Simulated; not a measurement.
# What PBE and CCSD(T) cost for CH4FNO2Si

CH4FNO2Si has 10 atoms, and is taken here as neutral and with spin multiplicity 1. A run at the CCSD(T)/def2-TZVPP level (253 basis functions) finished in 4.3 min, on 4 threads of an Arm Neoverse V1. Every run below took under five minutes.

Neighbour distances include: Si–F 1.58 Å, Si–O 1.66 Å, Si–N 1.67 Å, Si–C 2.15 Å. Single points, run with an electronic-structure code. Each run used 4 threads of an Arm Neoverse V1.

| Method | Basis | Energy (hartree) | Correlation energy (hartree) | HOMO–LUMO gap (eV) | Dipole (D) | Wall time | Notes |
| --- | --- | --- | --- | --- | --- | --- | --- |
| PBE-D4 | def2-TZVPP (253 functions) | −634.87295 | – | 6.67 | 2.12 | 2.9 s | also forces |
| r²SCAN-D4 | def2-TZVPP (253 functions) | −635.19907 | – | 7.76 | 2.14 | 6.0 s | also forces |
| PBE0-D4 | def2-TZVPP (253 functions) | −634.90661 | – | 9.10 | – | 3.3 s |  |
| ωB97M-V | def2-TZVPP (253 functions) | −635.27367 | – | 12.94 | 2.12 | 13 s | also forces |
| ωB97X-V | def2-TZVPP (253 functions) | −635.22855 | – | 13.52 | – | 8.5 s |  |
| B2PLYP | def2-TZVPP (253 functions) | −635.04687 | – | – | – | 6.5 s | 10 frozen orbitals |
| MP2 | def2-QZVPP (475 functions) | −634.41476 | −1.29650 | – | – | 25 s | 10 frozen orbitals |
| CCSD(T) | def2-TZVPP (253 functions) | −634.35314 | −1.26111 | – | – | 4.3 min | 10 frozen orbitals |

On like hardware and at like settings, r²SCAN-D4/def2-TZVPP took about 2.1 times as long as PBE-D4/def2-TZVPP, and ωB97M-V/def2-TZVPP about 4.4 times. No ratio to PBE-D4/def2-TZVPP is drawn for the other higher levels, since the runs differ in settings.

The CCSD(T)/def2-TZVPP run was launched with `dft run in.yaml --threads 4 --pin off --events-out ev --progress --plain --max-ram 10444MiB`.

Times are wall-clock times, each measured once on a host shared with other jobs, which makes it rough. The program was a development build of December 2026, and later builds may differ in speed. Unless noted, its times include a search for a lower state from other starts. The results hold for the settings shown, and need not be converged.
